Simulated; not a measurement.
# Timings for C30O: PBE, HSE06 and more

The system is a supercell of composition C30O with a charge of +2 per cell. A run at the HSE06 level (31 atoms, 1×1×1 shifted k mesh) needed 7.9 s, on 8 threads of an Arm Neoverse V1, building on an earlier run. Every run below took under ten seconds.

Cell: 31 atoms, edges of 6.186 Å, angles of 109.5°, 5.88 Å³ per atom. Single points with forces, run with an electronic-structure code. Settings: a 1×1×1 shifted k mesh; no spin polarisation. Each one ran with 8 threads of an Arm Neoverse V1.

| Method | Basis | Gap (eV) | Largest force (eV/Å) | Wall time | Notes |
| --- | --- | --- | --- | --- | --- |
| PBE | PAW (an earlier set), 550 eV | 2.16 | 0.016 | 1.2 s |  |
| r²SCAN | PAW (an earlier set), 500 eV | 2.37 | 0.156 | 2.0 s |  |
| HSE06 | PAW (an earlier set), 420 eV | 3.21 | 0.575 | 7.9 s | started from an earlier run; also populations and analysis of states |

No ratio to PBE is drawn for r²SCAN or HSE06, since the runs differ in settings. At one k point in this cell, the results of HSE06 may be off.

The HSE06 run was launched with `dft run input.yaml --threads 8 --pin off --max-ram 18841MiB --backend cpu --events-out ev --progress --plain --runs-dir out`.

Times are wall-clock times, each measured once on a shared host, where other jobs can slow it. The program was a development build of December 2026, and later builds may differ in speed. Gaps lie between the cell's highest filled and lowest empty level on the k mesh. The 1×1×1 mesh is coarse, and a denser one would cost more. The results hold for the settings shown, and need not be converged.
